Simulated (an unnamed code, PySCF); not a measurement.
C3H8GeOSi at 3 levels of theory: results, times and hardware

C3H8GeOSi has 14 atoms, and is taken here as neutral and with spin multiplicity 1. An NMR calculation at the PBE0/pcSseg-1 level (173 basis functions) finished in PySCF, on 1 thread of an Arm Neoverse N1.

Neighbour distances include: Ge–C 1.94 to 2.41 Å, Si–O 1.63 Å, C–O 1.33 Å, C–C 1.34 to 1.51 Å. Single points, computed with the unnamed code. Each one ran with 4 threads of an Intel Xeon Platinum 8259CL (Cascade Lake).

Method     Basis                     Energy (hartree)  Wall time  Notes
r²SCAN-D4  def2-SVP (146 functions)  −2560.18410       1.6 s      no search from other starts
HF         STO-3G (55 functions)     −2528.05986       0.32 s

No ratio is drawn from the two times, since the runs differ in settings.

Neighbour distances include: Ge–C 1.94 to 2.41 Å, Si–O 1.63 Å, C–O 1.33 Å, C–C 1.34 to 1.51 Å. NMR calculation with field gradients, run with PySCF 2.14.0 (with in-house routines). Settings: pcSseg-1 (173 functions); density fitting; PBE0. Result: mean C shielding 86.2 ppm, mean H shielding 27.55 ppm, HOMO–LUMO gap 7.08 eV.

The r²SCAN-D4/def2-SVP run was launched with:
    dft run input.yaml --threads 4 --pin off --max-ram 7830MiB --events-out events.jsonl --progress --plain --runs-dir runs

Times are wall-clock times, each measured once on a host shared with other jobs, which makes it rough. The times of the unnamed code are those of a development build of December 2026. Unless noted, its times include a search for a lower state from other starts. Results belong to these settings; their convergence is not shown here.
